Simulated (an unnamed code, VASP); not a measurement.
# WF3: results and run times by method

The system is a crystal of composition WF3. A run at the r²SCAN level (8 atoms, 6×6×8 k mesh) took 10 min in VASP, with 1 MPI rank on an AMD EPYC (Zen 5).

Starting cell: 8 atoms, space group P4/nmm, edges of 5.588, 5.588 and 4.146 Å, angles of 90°, 16.18 Å³ per atom. Relaxation of cell and atoms, run with the unnamed code. Settings: plane waves to 420 eV with PAW; a 3×3×4 k mesh; no spin polarisation; PBE. Result: relaxed volume 16.80 Å³/atom, no gap.

Another cell: 8 atoms, space group P4/nmm, edges of 5.687, 5.687 and 4.220 Å, angles of 90°, 17.06 Å³ per atom. Single point with forces and stress, computed with VASP 6.6.1. Settings: plane waves to 520 eV with PAW (F, W_sv); a 6×6×8 k mesh; no spin polarisation. r²SCAN took 10 min with 1 MPI rank on an AMD EPYC (Zen 5). Result: no gap, pressure 2.8 GPa, largest force 5.064 eV/Å.

The forces show that the atoms are well away from equilibrium. The time of r²SCAN includes a first step with PBE, which took 1.9 min.

Each step of the r²SCAN run was launched with `mpirun -np 1 vasp_std > vasp.out`.

Each time is the wall time of a single run on a host shared with other jobs, which makes it rough. Results belong to these settings; their convergence is not shown here.
